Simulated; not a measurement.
# Mg2NF at 2 levels of theory: results, times and hardware

The system is a crystal of composition Mg2NF. A relaxation of cell and atoms at the r²SCAN+rVV10 level (8 atoms, 8×8×8 k mesh) took 44 s, on 2 threads of an AMD EPYC 7R13 (Zen 3).

Starting cell: 8 atoms, space group I4_1/amd, edges of 5.823 Å, angles of 137.9°, 137.9° and 61.1°, 10.99 Å³ per atom. Relaxation of cell and atoms, run with an electronic-structure code. Settings: plane waves to 500 eV with PAW; an 8×8×8 k mesh; no spin polarisation. r²SCAN+rVV10 took 44 s on 2 threads of an AMD EPYC 7R13 (Zen 3). Result: relaxed volume 10.85 Å³/atom, gap 2.91 eV.

Starting cell: 8 atoms, space group I4_1/amd, edges of 5.833 Å, angles of 138.1°, 138.1° and 60.8°, 10.96 Å³ per atom. Relaxation of cell and atoms, run with an electronic-structure code. Settings: plane waves to 420 eV with PAW; an 8×8×8 k mesh; no spin polarisation. PBEsol took 11 s on 2 threads of an AMD EPYC 7R13 (Zen 3). Result: relaxed volume 10.99 Å³/atom, gap 2.20 eV.

The r²SCAN+rVV10 run was launched with `dft run input.yaml --threads 2 --pin off --max-ram 20275MiB --backend cpu --events-out ev --progress --plain --runs-dir out`.

Each time is the wall time of a single run on a host shared with other jobs, which makes it rough. The times of the program are those of a development build of December 2026. Gaps are read on the k mesh, which can miss the band edges. The results hold for the settings shown, and need not be converged.
